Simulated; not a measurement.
# What PBE and CCSD(T) cost for Sb4

Sb4 has 4 atoms, and is taken here as neutral and with spin multiplicity 1. A run at the CCSD(T)/def2-SVP level (104 basis functions) needed 5.0 s, on 4 threads of an Arm Neoverse V1, building on an earlier run.

Neighbour distances: Sb–Sb 2.84 Å. Single points, run with an electronic-structure code. Settings: no search from other starts. Each one ran with 4 threads of an Arm Neoverse V1.

| Method | Basis | Energy (hartree) | Correlation energy (hartree) | HOMO–LUMO gap (eV) | Wall time | Notes |
| --- | --- | --- | --- | --- | --- | --- |
| LDA | def2-TZVP (200 functions) | −959.76219 | – | 3.29 | 1.4 s | core potential; started from an earlier run |
| PBE-D4 | def2-TZVP (200 functions) | −961.19269 | – | 3.31 | 2.7 s | core potential; started from an earlier run |
| B97M-V | def2-TZVP (200 functions) | −961.15521 | – | 3.62 | 13 s | core potential; started from an earlier run |
| r²SCAN-D4 | def2-TZVP (200 functions) | −961.56432 | – | 3.60 | 6.5 s | core potential; started from an earlier run |
| HF | STO-3G (108 functions) | −25005.64193 | – | 10.40 | 1.9 s |  |
| BHLYP-D4 | def2-TZVP (200 functions) | −960.92427 | – | 6.06 | 6.5 s | core potential; started from an earlier run |
| HSE06-D4 | def2-TZVP (200 functions) | −961.21909 | – | 4.01 | 4.9 s | core potential; started from an earlier run |
| PBE0-D4 | def2-TZVP (200 functions) | −961.22427 | – | 4.73 | 5.0 s | core potential; started from an earlier run |
| B2PLYP | def2-TZVP (200 functions) | −960.35521 | – | – | 24 s | 16 frozen orbitals; core potential; started from an earlier run; also forces |
| MP2 | def2-TZVP (200 functions) | −958.57319 | −1.39438 | – | 6.5 s | 16 frozen orbitals; core potential; started from an earlier run |
| RPA@PBE | def2-TZVP (200 functions) | −958.92090 | −1.79688 | – | 10 s | 16 frozen orbitals; core potential; started from an earlier run |
| CCSD(T) | def2-SVP (104 functions) | −957.64375 | −0.49632 | – | 5.0 s | 16 frozen orbitals; core potential; started from an earlier run |

No ratio to PBE-D4/def2-TZVP is drawn for the higher levels, because of different settings or a start from an earlier run.

The CCSD(T)/def2-SVP run was launched with `dft run in.yaml --threads 4 --pin off --events-out ev --progress --plain --max-ram 3916MiB`.

Each time is the wall time of a single run on a host shared with other jobs, which makes it rough. The program was a development build of December 2026, and later builds may differ in speed. The results hold for the settings shown, and need not be converged.
